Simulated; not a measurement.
# How long does CCSD(T) take for CBNaP?

CBNaP (SMILES [Na][B+]C#P) has 4 atoms, and is taken here with a charge of +1 and with spin multiplicity 1. A run at the CCSD(T)/def2-TZVPP level (136 basis functions) took 16 s, on 1 thread of an Arm Neoverse V1. Every run below took under a minute.

Neighbour distances: C–P 1.57 Å, Na–B 2.59 Å, B–C 1.48 Å. Single points, computed with an electronic-structure code. Hardware for each run: 1 thread of an Arm Neoverse V1.

| Method | Basis | Energy (hartree) | Correlation energy (hartree) | HOMO–LUMO gap (eV) | Wall time | Notes |
| --- | --- | --- | --- | --- | --- | --- |
| PBE0 | def2-TZVPD (152 functions) | −565.98319 | – | 4.18 | 5.1 s | also forces |
| CCSD(T) | def2-TZVPP (136 functions) | −565.45070 | −0.56706 | – | 16 s | 8 frozen orbitals |

No cost ratio is given, since the runs differ in settings.

Another geometry was used too. Neighbour distances: C–P 1.58 Å, Na–B 2.39 Å, B–C 1.42 Å. Single point, computed with an electronic-structure code. Settings: def2-SVP (61 functions); no search from other starts. r²SCAN-D4 took 1.9 s on 1 thread of an Arm Neoverse V1. Result: energy −565.95475 hartree.

The CCSD(T)/def2-TZVPP run was launched with `dft run input.yaml --threads 1 --pin off --max-ram 2610MiB --events-out events.jsonl --progress --plain --runs-dir runs`.

Each time is the wall time of a single run on a host shared with other jobs, which makes it rough. The times of the program are those of a development build of December 2026. Unless noted, its times include a search for a lower state from other starts. Results belong to these settings; their convergence is not shown here.
